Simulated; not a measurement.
C7H5Cl: results and run times by method

C7H5Cl (SMILES C#CC1C=CC=C1Cl) has 13 atoms, and is taken here as neutral and with spin multiplicity 1. A run at the r²SCAN-D4/def2-SVP level (141 basis functions) took 3.6 s, on 2 threads of an Arm Neoverse V2.

Neighbour distances: C–Cl 1.71 Å, C–C 1.20 to 1.51 Å, C–H 1.05 to 1.10 Å. Single points, run with an electronic-structure code. Each one ran with 2 threads of an Arm Neoverse V2.

Method     Basis                     Energy (hartree)  HOMO–LUMO gap (eV)  Wall time  Notes
r²SCAN-D4  def2-SVP (141 functions)  −729.30256        3.76                3.6 s      no search from other starts
HF         STO-3G (49 functions)     −719.17277        –                   0.28 s

No ratio is drawn from the two times, since the runs differ in settings.

The r²SCAN-D4/def2-SVP run was launched with:
    dft run input.yaml --threads 2 --pin off --max-ram 5220MiB --events-out events.jsonl --progress --plain --runs-dir runs

Times are wall-clock times, each measured once on a host shared with other jobs, which makes it rough. The times of the program are those of a development build of December 2026. Unless noted, its times include a search for a lower state from other starts. Results belong to these settings; their convergence is not shown here.
